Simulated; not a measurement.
# C5H3ClO3: results and run times by method

C5H3ClO3 (SMILES CC1=C(Cl)C(=O)OC1=O) has 12 atoms, and is taken here as neutral and with spin multiplicity 3, which need not be its ground state. A run at the PBE0/def2-SVPD level (220 basis functions) finished in 15 s, on 4 threads of an Arm Neoverse V1. Every run below took under a minute.

Neighbour distances: C–Cl 1.71 Å, C–O 1.19 to 1.39 Å, C–C 1.35 to 1.50 Å, C–H 1.10 Å. Single point, computed with an electronic-structure code. Settings: def2-SVPD (220 functions); unrestricted. PBE0 took 15 s on 4 threads of an Arm Neoverse V1. Result: energy −877.07531 hartree.

Another geometry was used too. Neighbour distances: C–Cl 1.69 Å, C–O 1.19 to 1.38 Å, C–C 1.34 to 1.49 Å, C–H 1.09 Å. Single point, run with an electronic-structure code. Settings: def2-SVP (145 functions); unrestricted; no search from other starts. r²SCAN-D4 took 5.7 s on 4 threads of an Arm Neoverse V1. Result: energy −877.41170 hartree.

The PBE0/def2-SVPD run was launched with `dft run input.yaml --threads 4 --pin off --max-ram 7830MiB --events-out events.jsonl --progress --plain --runs-dir runs`.

Each time is the wall time of a single run on a shared host, where other jobs can slow it. The times of the program are those of a development build of December 2026. Unless noted, its times include a search for a lower state from other starts. Results belong to these settings; their convergence is not shown here.
